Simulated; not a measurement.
# How long does HSE06 take for La8NiAl7O24?

The system is a supercell of composition La8NiAl7O24. A run at the HSE06 level (40 atoms, 1×1×1 shifted k mesh) needed 41 s, on one NVIDIA H100 GPU and 2 threads of an AMD EPYC 7R13 (Zen 3). Every run below took under five minutes.

Cell: 40 atoms, edges of 7.544 Å, angles of 90°, 10.73 Å³ per atom. Single point with forces, populations, fields on a grid and analysis of states, run with an electronic-structure code. Settings: plane waves to 420 eV with PAW; a 1×1×1 shifted k mesh; spin-polarised; symmetry off. HSE06 took 41 s on one NVIDIA H100 GPU and 2 threads of an AMD EPYC 7R13 (Zen 3). Result: gap 2.52 eV, largest force 0.160 eV/Å, net moment 1.00 μB.

Starting cell: 40 atoms, edges of 7.544 Å, angles of 90°, 10.73 Å³ per atom. Its atoms' positions may differ from those above. Relaxation of the atoms, run with an electronic-structure code. Further output: populations and fields on a grid. Settings: plane waves to 420 eV with PAW; a 1×1×1 shifted k mesh; spin-polarised; symmetry off. PBEsol took 60 s on one NVIDIA H100 GPU and 2 threads of an AMD EPYC 7R13 (Zen 3). Result: gap 0.32 eV, net moment 1.00 μB.

The HSE06 run was launched with `dft run in.yaml --threads 2 --pin off --max-ram 20900MiB --runs-dir r --events-out ev --progress --plain --backend cuda --devices 0, --max-vram 18GiB`.

Times are wall-clock times, each measured once on a shared host, where other jobs can slow it. Other jobs may have used the GPU too. The program was a development build of December 2026, and later builds may differ in speed. With spin, its times can include a search for a lower state. Gaps lie between the cell's highest filled and lowest empty level on the k mesh. The 1×1×1 mesh is coarse, and a denser one would cost more. The results hold for the settings shown, and need not be converged.
